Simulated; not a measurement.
# Timings for CH5FGa2O: PBE, CCSD(T) and more

CH5FGa2O has 10 atoms, and is taken here with a charge of +1 and with spin multiplicity 2. A run at the CCSD(T)/def2-TZVPP level (259 basis functions) took 26 s, on one NVIDIA H100 GPU and 2 threads of an AMD EPYC 7R13 (Zen 3). Every run below took under five minutes.

Neighbour distances include: Ga–Ga 2.46 Å, Ga–F 1.76 Å, Ga–O 1.78 Å, C–O 1.40 Å. Single points, run with an electronic-structure code. Settings: unrestricted.

| Method | Basis | Energy (hartree) | Correlation energy (hartree) | Wall time | Hardware | Notes |
| --- | --- | --- | --- | --- | --- | --- |
| PBE-D4 | def2-TZVPP (259 functions) | −4064.88847 | – | 31 s | 2 threads, AMD EPYC 7R13 (Zen 3) |  |
| r²SCAN-D4 | def2-TZVPP (259 functions) | −4065.57043 | – | 57 s | 2 threads, AMD EPYC 7R13 (Zen 3) |  |
| B3LYP-D4 | def2-TZVPP (259 functions) | −4065.80465 | – | 49 s | 2 threads, AMD EPYC 7R13 (Zen 3) |  |
| PBE0-D4 | def2-TZVPP (259 functions) | −4064.95724 | – | 52 s | 2 threads, AMD EPYC 7R13 (Zen 3) |  |
| ωB97M-V | def2-TZVPP (259 functions) | −4065.39330 | – | 2.3 min | 2 threads, AMD EPYC 7R13 (Zen 3) |  |
| B2PLYP | def2-TZVPP (259 functions) | −4064.81274 | – | 87 s | 2 threads, AMD EPYC 7R13 (Zen 3) | 21 frozen orbitals |
| MP2 | def2-QZVPP (499 functions) | −4063.08763 | −1.59383 | 27 s | 1 × NVIDIA H100 + 2 threads, AMD EPYC 7R13 (Zen 3) | 21 frozen orbitals |
| CCSD(T) | def2-TZVPP (259 functions) | −4062.51920 | −1.11753 | 26 s | 1 × NVIDIA H100 + 2 threads, AMD EPYC 7R13 (Zen 3) | 21 frozen orbitals |

No ratio to PBE-D4/def2-TZVPP is drawn for the higher levels, because of different hardware or settings or searches for a lower state.

The CCSD(T)/def2-TZVPP run was launched with `dft run in.yaml --threads 2 --pin off --events-out ev --progress --plain --max-ram 32768MiB --backend cuda --devices 0, --max-vram 18GiB`.

Each time is the wall time of a single run on a shared host, where other jobs can slow it. Other jobs may have used the GPU too. The times of the program are those of a development build of December 2026. Unless noted, its times include a search for a lower state from other starts. Results belong to these settings; their convergence is not shown here.
